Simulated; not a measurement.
# The cost of calculations on TlSbSe2

The system is a crystal of composition TlSbSe2. A run at the HSE06 level (4 atoms, 6×6×6 k mesh) took 5.5 min, on 4 threads of an AMD EPYC 7R43 (Zen 3). Every run below took under ten minutes.

Cell: 4 atoms, space group R-3m, edges of 7.950 Å, angles of 30.6°, 28.80 Å³ per atom. Single points with forces and stress, run with an electronic-structure code. Settings: no spin polarisation.

| Method | Basis | k mesh | Gap (eV) | Pressure (GPa) | Largest force (eV/Å) | Wall time | Hardware | Notes |
| --- | --- | --- | --- | --- | --- | --- | --- | --- |
| PBE | PAW, 420 eV | 8×8×8 | none | 1.0 | 0.057 | 4.7 s | 4 threads, AMD EPYC 7R43 (Zen 3) | also bands on a path |
| r²SCAN | PAW, 500 eV | 6×6×6 | 0.05 | 0.0 | 0.002 | 10 s | 2 threads, Arm Neoverse V1 |  |
| HSE06 | PAW, 420 eV | 6×6×6 | 0.17 | −0.4 | 0.124 | 5.5 min | 4 threads, AMD EPYC 7R43 (Zen 3) | also bands on a path and fields on a grid |

No ratio to PBE is drawn for r²SCAN or HSE06, since the runs differ in hardware or settings.

The starting cell is the same as above. Relaxation of cell and atoms, run with an electronic-structure code. Settings: plane waves to 420 eV with PAW; a 4×4×4 k mesh; no spin polarisation. HSE06 took 3.0 min on 2 threads of an Arm Neoverse V2. Result: relaxed volume 28.58 Å³/atom, gap 0.17 eV.

Starting cell: 4 atoms, space group R-3m, edges of 7.985 Å, angles of 30.7°, 29.43 Å³ per atom. Relaxations of cell and atoms, run with an electronic-structure code. Settings: a 6×6×6 k mesh; no spin polarisation. Each run used 2 threads of an Arm Neoverse V2.

| Method | Basis | Relaxed volume (Å³/atom) | Gap (eV) | Wall time | Notes |
| --- | --- | --- | --- | --- | --- |
| PBEsol | PAW, 420 eV | 27.44 | 0.08 | 17 s |  |
| r²SCAN | PAW, 500 eV | 28.80 | 0.04 | 41 s | also fields on a grid |

No cost ratio is given, since the runs differ in settings.

The HSE06 (single point) run was launched with `dft run input.yaml --threads 4 --pin off --max-ram 4608MiB --backend cpu --events-out ev --progress --plain --runs-dir out`.

Times are wall-clock times, each measured once on a host shared with other jobs, which makes it rough. The times of the program are those of a development build of December 2026. Gaps are read on the k mesh, which can miss the band edges. The results hold for the settings shown, and need not be converged.
